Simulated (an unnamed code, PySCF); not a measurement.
The cost of calculations on C4H9BSi

C4H9BSi (SMILES C#C[SiH2]B(C)C) has 15 atoms, and is taken here as neutral and with spin multiplicity 1. A run at the CCSD(T)/def2-SVP level (133 basis functions) finished in 15 s in the unnamed code, on 4 threads of an Arm Neoverse V1.

Neighbour distances include: Si–C 1.86 Å, B–Si 1.97 Å, C–C 1.20 Å, B–C 1.57 to 1.58 Å. NMR calculations with field gradients, run with PySCF 2.14.0 (with in-house routines). Settings: density fitting.

Method  Basis                        Mean C shielding (ppm)  Mean H shielding (ppm)  HOMO–LUMO gap (eV)  Notes
BLYP    aug-cc-pVDZ (223 functions)  138.9                   29.65                   3.88                also a triplet excitation
revPBE  STO-3G (43 functions)        186.0                   31.20                   4.38                also a triplet excitation
PBE0    pcSseg-1 (154 functions)     127.0                   29.48                   5.98                also fields on a grid

No ratio to BLYP/aug-cc-pVDZ is drawn for PBE0/pcSseg-1, since the runs differ in settings.

Another geometry was used too. Neighbour distances include: Si–C 1.84 Å, B–Si 2.04 Å, C–C 1.22 Å, B–C 1.56 to 1.57 Å. Single points, computed with the unnamed code. Each one ran with 4 threads of an Arm Neoverse V1.

Method   Basis                       Energy (hartree)  Correlation energy (hartree)  Wall time  Notes
MP2      def2-TZVPP (323 functions)  −471.22477        −0.87497                      7.2 s      10 frozen orbitals
CCSD(T)  def2-SVP (133 functions)    −470.86501        −0.81673                      15 s       10 frozen orbitals

No cost ratio is given, since the runs differ in settings.

Neighbour distances include: Si–C 1.86 Å, B–Si 1.97 Å, C–C 1.20 Å, B–C 1.57 to 1.58 Å. Single point, run with the unnamed code. Settings: def2-SVP (133 functions); no search from other starts. r²SCAN-D4 took 1.6 s on 4 threads of an Arm Neoverse V1. Result: energy −471.74038 hartree.

The CCSD(T)/def2-SVP run was launched with:
    dft run input.yaml --threads 4 --pin off --max-ram 7830MiB --events-out events.jsonl --progress --plain --runs-dir runs

Each time is the wall time of a single run on a shared host, where other jobs can slow it. The unnamed code was a development build of December 2026, and later builds may differ in speed. Unless noted, its times include a search for a lower state from other starts. Results belong to these settings; their convergence is not shown here.
